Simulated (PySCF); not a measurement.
# What HF and TPSS cost for C5H5La

C5H5La has 11 atoms, and is taken here with a charge of +2 and with spin multiplicity 1. A run at the TPSS level (128 basis functions) needed 16 s in PySCF, on 2 threads of an Arm Neoverse V1, building on an earlier run. Every run below took under a minute.

Neighbour distances: La–C 2.66 Å, C–C 1.42 Å, C–H 1.10 Å. Single points with forces, run with PySCF 2.14.0. Settings: La lcecp-1-SVP with ECP46, C def2-SVP, H def2-SVP (128 functions); density fitting; started from an earlier run. Each one ran with 2 threads of an Arm Neoverse V1.
- TPSS: 16 s; energy −224.44987 hartree, HOMO–LUMO gap 2.99 eV
- HF: 5.1 s; energy −222.72822 hartree, HOMO–LUMO gap 9.74 eV

No ratio is drawn from the two times, because of a start from an earlier run.

The TPSS run was launched with `OMP_NUM_THREADS=2 python run.py`.

Each time is the wall time of a single run on a host shared with other jobs, which makes it rough. The results hold for the settings shown, and need not be converged.
